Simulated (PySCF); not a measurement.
# What KT3 and PBE0 cost for C4H11BOS

C4H11BOS (SMILES CB(C)CS(C)=O) has 18 atoms, and is taken here as neutral and with spin multiplicity 1. An NMR calculation at the PBE0/pcSseg-1 level (181 basis functions) needed 26 s in PySCF, on 1 thread of an Arm Neoverse V2.

Neighbour distances: S–O 1.46 Å, C–S 1.85 to 1.87 Å, B–C 1.57 to 1.58 Å, C–H 1.08 to 1.09 Å. NMR calculations, computed with PySCF 2.14.0 (with in-house routines). Settings: density fitting. Each one ran with 1 thread of an Arm Neoverse V2.

| Method | Basis | Mean C shielding (ppm) | Mean H shielding (ppm) | HOMO–LUMO gap (eV) | Wall time | Notes |
| --- | --- | --- | --- | --- | --- | --- |
| KT3 | 3-21G (89 functions) | 173.6 | 31.56 | 3.34 | 8.0 s |  |
| B97-2 | def2-SVP (157 functions) | 160.2 | 30.27 | 5.44 | 19 s | also field gradients |
| PBE0 | pcSseg-1 (181 functions) | 148.1 | 29.95 | 5.72 | 26 s | also field gradients |

No ratio to KT3/3-21G is drawn for B97-2/def2-SVP or PBE0/pcSseg-1, since the runs differ in settings.

Times are wall-clock times, each measured once on a shared host, where other jobs can slow it. Results belong to these settings; their convergence is not shown here.
